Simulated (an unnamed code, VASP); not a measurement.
# The cost of calculations on MgH2

The system is a crystal of composition MgH2. A run at the HSE06 level (3 atoms, 4×4×4 k mesh) finished in 3.1 s in the unnamed code, on 4 threads of an Arm Neoverse N1.

Cell: 3 atoms, space group Fm-3m, edges of 3.345 Å, angles of 60°, 8.82 Å³ per atom. Single points with forces and stress, run with the unnamed code. Settings: no spin polarisation.

| Method | Basis | k mesh | Gap (eV) | Pressure (GPa) | Wall time | Hardware | Notes |
| --- | --- | --- | --- | --- | --- | --- | --- |
| PBE | PAW, 420 eV | 10×10×10 | none | 1.1 | 0.55 s | 2 threads, Arm Neoverse V1 |  |
| r²SCAN | PAW, 500 eV | 6×6×6 | none | 0.0 | 0.64 s | 4 threads, Arm Neoverse V1 |  |
| HSE06 | PAW, 420 eV | 4×4×4 | none | −0.1 | 3.1 s | 4 threads, Arm Neoverse N1 | also fields on a grid |

No ratio to PBE is drawn for r²SCAN or HSE06, since the runs differ in hardware and settings.

Starting cell: 3 atoms, space group Fm-3m, edges of 3.367 Å, angles of 60°, 9.00 Å³ per atom. Relaxations of cell and atoms, run with VASP 6.6.1. Settings: plane waves to 600 eV with PAW (H, Mg); no spin polarisation. Hardware for each run: 1 MPI rank on an Intel Xeon 6975P-C (Granite Rapids).

| Method | k mesh | Relaxed volume (Å³/atom) | Gap (eV) |
| --- | --- | --- | --- |
| LDA | 7×7×7 | 8.41 | none |
| r²SCAN | 16×16×16 | 8.73 | none |

Starting cell: 3 atoms, space group Fm-3m, edges of 3.275 Å, angles of 60°, 8.28 Å³ per atom. Relaxation of cell and atoms, run with VASP 6.6.1. Settings: plane waves to 600 eV with PAW (H, Mg); a 5×5×5 k mesh; no spin polarisation. PBE0 result: relaxed volume 8.84 Å³/atom, gap 0.59 eV.

The HSE06 run was launched with `dft run input.yaml --threads 4 --pin off --max-ram 3686MiB --backend cpu --events-out ev --progress --plain --runs-dir out`.

Times are wall-clock times, each measured once on a host shared with other jobs, which makes it rough. The times of the unnamed code are those of a development build of December 2026. Gaps are read on the k mesh, which can miss the band edges. The 4×4×4 mesh is coarse, and a denser one would cost more. The results hold for the settings shown, and need not be converged.
